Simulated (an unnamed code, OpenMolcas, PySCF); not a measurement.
# Timings for PH2: PBE, CCSD(T) and more

PH2 has 3 atoms, and is taken here with a charge of +1 and with spin multiplicity 1. A run at the CCSD(T)/def2-QZVPP level (130 basis functions) finished in 1.6 s in the unnamed code, on one NVIDIA H100 GPU and 2 threads of an AMD EPYC 7R13 (Zen 3).

Neighbour distances: P–H 1.43 Å. The geometry need not be a minimum. Single points, computed with the unnamed code.

| Method | Basis | Energy (hartree) | Correlation energy (hartree) | HOMO–LUMO gap (eV) | Wall time | Hardware | Notes |
| --- | --- | --- | --- | --- | --- | --- | --- |
| PBE | cc-pVDZ (28 functions) | −341.97110 | – | – | 1.1 s | 1 thread, Arm Neoverse V2 | unrestricted |
| r²SCAN | cc-pVDZ (28 functions) | −342.10259 | – | – | 1.7 s | 1 thread, Arm Neoverse V2 | unrestricted |
| HF | def2-mTZVP (28 functions) | −341.52573 | – | 11.29 | 0.09 s | 1 thread, Intel Xeon 6975P-C (Granite Rapids) | also forces |
| B3LYP | cc-pVDZ (28 functions) | −342.16075 | – | – | 0.48 s | 1 thread, Arm Neoverse V2 | unrestricted |
| HSE06 | cc-pVDZ (28 functions) | −341.99632 | – | – | 1.2 s | 1 thread, Arm Neoverse V2 | unrestricted |
| PBE0 | cc-pVDZ (28 functions) | −342.00329 | – | – | 0.24 s | 1 thread, Arm Neoverse V2 |  |
| B2PLYP | cc-pVDZ (28 functions) | −342.00694 | – | – | 0.99 s | 1 thread, Arm Neoverse V2 | 5 frozen orbitals; unrestricted |
| MP2 | STO-3G (11 functions) | −337.81356 | −0.03756 | – | 0.06 s | 1 thread, Arm Neoverse V2 | no frozen orbitals |
| RPA@PBE | cc-pVDZ (28 functions) | −341.73166 | −0.21148 | – | 1.9 s | 1 thread, Arm Neoverse V2 | 5 frozen orbitals; unrestricted |
| SC-NEVPT2(2,2) | cc-pVDZ (28 functions) | −341.63003 | – | – | 0.24 s | 1 thread, Arm Neoverse V2 | frozen core |
| CCSD(T) | cc-pVDZ (28 functions) | −341.65831 | −0.12886 | – | 0.18 s | 1 thread, Arm Neoverse V2 | 5 frozen orbitals |
| CCSD(T) | def2-QZVPP (130 functions) | −341.71206 | −0.16239 | – | 1.6 s | 1 × NVIDIA H100 + 2 threads, AMD EPYC 7R13 (Zen 3) | 5 frozen orbitals |
| BCCD(T) | cc-pVDZ (28 functions) | −341.65831 | −0.12886 | – | 0.21 s | 1 thread, Arm Neoverse V2 | 5 frozen orbitals |
| CCSDT | cc-pVDZ (28 functions) | −341.65891 | −0.12946 | – | 0.39 s | 1 thread, Arm Neoverse V2 | 5 frozen orbitals |
| CCSDT(Q) | cc-pVDZ (28 functions) | −341.65902 | −0.12957 | – | 0.54 s | 1 thread, Arm Neoverse V2 | 5 frozen orbitals |
| CCSDTQ | cc-pVDZ (28 functions) | −341.65905 | −0.12960 | – | 3.4 s | 1 thread, Arm Neoverse V2 | 5 frozen orbitals |
| full CI | cc-pVDZ (28 functions) | −341.65905 | – | – | 2.2 s | 1 thread, Arm Neoverse V2 | 5 frozen orbitals |

With matching settings and hardware, full CI/cc-pVDZ took about 0.64 times as long as CCSDTQ/cc-pVDZ. A ratio under one can come from fewer iterations or a quieter host. ⟨S²⟩ of the unrestricted determinant reaches 0.27, against 0.00 for a pure spin state. CCSDTQ/cc-pVDZ lies 0.74 millihartree below CCSD(T)/cc-pVDZ.

Another geometry was used too. Neighbour distances: P–H 1.42 Å. Single points, computed with PySCF 2.14.0. Settings: 6-31G* (22 functions).

| Method | Energy (hartree) | Correlation energy (hartree) | HOMO–LUMO gap (eV) | Hardware | Notes |
| --- | --- | --- | --- | --- | --- |
| PBE | −341.94722 | – | 1.84 | 1 thread, Arm Neoverse V2 |  |
| r²SCAN | −342.07804 | – | 2.35 | 1 thread, Arm Neoverse V2 |  |
| HF | −341.50449 | – | 11.30 | 1 thread, Arm Neoverse N1 |  |
| PBE0 | −341.97923 | – | 4.25 | 1 thread, Arm Neoverse V2 |  |
| B2PLYP | −341.97845 | – | – | 1 thread, Arm Neoverse V2 | 5 frozen orbitals |
| MP2 | −341.58415 | −0.07965 | – | 1 thread, Arm Neoverse V1 | 5 frozen orbitals |
| CISD | −341.60768 | −0.10319 | – | 1 thread, Arm Neoverse V1 | 5 frozen orbitals |
| CCSD(T) | −341.61358 | −0.10909 | – | 1 thread, Arm Neoverse V1 | 5 frozen orbitals |
| CCSDTQ | −341.61425 | −0.10976 | – | 1 thread, Arm Neoverse V2 | 5 frozen orbitals |

No ratio to PBE is drawn for the higher levels, because of different hardware or a very short run. CCSDTQ lies 0.67 millihartree below CCSD(T).

Another geometry was used too. Neighbour distances: P–H 1.39 Å. Single points, run with OpenMolcas 26.06. Settings: pcseg-0 (17 functions). Hardware for each run: 1 thread of an Arm Neoverse V1.

| Method | Energy (hartree) | Correlation energy (hartree) | HOMO–LUMO gap (eV) | Notes |
| --- | --- | --- | --- | --- |
| PBE | −341.53949 | – | 1.40 |  |
| r²SCAN | −341.65896 | – | 1.88 |  |
| HF | −341.05123 | – | 10.83 |  |
| B3LYP | −341.72582 | – | 3.32 |  |
| B2PLYP | −341.53903 | – | – | 5 frozen orbitals |
| MP2 | −341.10006 | −0.04883 | – | 5 frozen orbitals |
| CISD | −341.11793 | −0.06670 | – | 5 frozen orbitals |
| CCSD(T) | −341.12077 | −0.06954 | – | 5 frozen orbitals |

MP2 gives 70 % of the correlation energy of CCSD(T).

The CCSD(T)/def2-QZVPP run was launched with `dft run in.yaml --threads 2 --pin off --events-out ev --progress --plain --max-ram 24576MiB --backend cuda --devices 0, --max-vram 18GiB`.

Each time is the wall time of a single run on a shared host, where other jobs can slow it. Other jobs may have used the GPU too. The times of the unnamed code are those of a development build of December 2026. Unless noted, its times include a search for a lower state from other starts. Results belong to these settings; their convergence is not shown here.
